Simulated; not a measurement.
# What r²SCAN and CCSD(T) cost for GeSiH2F

GeSiH2F (SMILES F[SiH]=[GeH]) has 5 atoms, and is taken here as neutral and with spin multiplicity 2. A run at the CCSD(T)/def2-SVP level (74 basis functions) needed 6.6 s, on 1 thread of an Intel Xeon 6975P-C (Granite Rapids). Every run below took under ten seconds.

Neighbour distances: Ge–Si 2.36 Å, Si–F 1.62 Å, Ge–H 1.62 Å, Si–H 1.50 Å. Single points, computed with an electronic-structure code. Settings: unrestricted. Hardware for each run: 1 thread of an Intel Xeon 6975P-C (Granite Rapids).

| Method | Basis | Energy (hartree) | Correlation energy (hartree) | Dipole (D) | Wall time | Notes |
| --- | --- | --- | --- | --- | --- | --- |
| PBE0 | def2-TZVPD (155 functions) | −2467.11065 | – | 0.84 | 5.7 s | also forces |
| MP2 | def2-TZVPP (149 functions) | −2465.54304 | −0.58689 | – | 4.8 s | 15 frozen orbitals |
| CCSD(T) | def2-SVP (74 functions) | −2464.96817 | −0.51651 | – | 6.6 s | 15 frozen orbitals |

No ratio to PBE0/def2-TZVPD is drawn for MP2/def2-TZVPP or CCSD(T)/def2-SVP, since the runs differ in settings.

Another geometry was used too. Neighbour distances: Ge–Si 2.30 Å, Si–F 1.63 Å, Ge–H 1.61 Å, Si–H 1.47 Å. Single point, run with an electronic-structure code. Settings: def2-SVP (74 functions); unrestricted; no search from other starts. r²SCAN-D4 took 1.5 s on 1 thread of an Intel Xeon 6975P-C (Granite Rapids). Result: energy −2467.01683 hartree.

The CCSD(T)/def2-SVP run was launched with `dft run input.yaml --threads 1 --pin off --max-ram 2610MiB --events-out events.jsonl --progress --plain --runs-dir runs`.

Times are wall-clock times, each measured once on a host shared with other jobs, which makes it rough. The program was a development build of December 2026, and later builds may differ in speed. Unless noted, its times include a search for a lower state from other starts. Results belong to these settings; their convergence is not shown here.
